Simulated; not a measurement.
Timings for Na2Li5: PBE, PBE0 and more

Na2Li5 has 7 atoms, and is taken here as neutral and with spin multiplicity 2. A run at the PBE0/def2-TZVPD level (155 basis functions) needed 12 s, on 2 threads of an Arm Neoverse V1, building on an earlier run. Every run below took under a minute.

Neighbour distances: Na–Li 3.01 to 3.40 Å, Li–Li 2.82 to 3.10 Å. Single points, run with an electronic-structure code. Settings: def2-TZVPD (155 functions); unrestricted; no search from other starts; started from an earlier run. Hardware for each run: 2 threads of an Arm Neoverse V1.

Method  Energy (hartree)  Wall time
PBE     −361.84384        7.5 s
r²SCAN  −362.08986        40 s
PBE0    −361.89025        12 s

No ratio to PBE is drawn for r²SCAN or PBE0, because of a start from an earlier run.

The PBE0 run was launched with:
    dft run in.yaml --threads 2 --pin off --events-out ev --progress --plain --max-ram 4352MiB

Times are wall-clock times, each measured once on a shared host, where other jobs can slow it. The program was a development build of December 2026, and later builds may differ in speed. The results hold for the settings shown, and need not be converged.
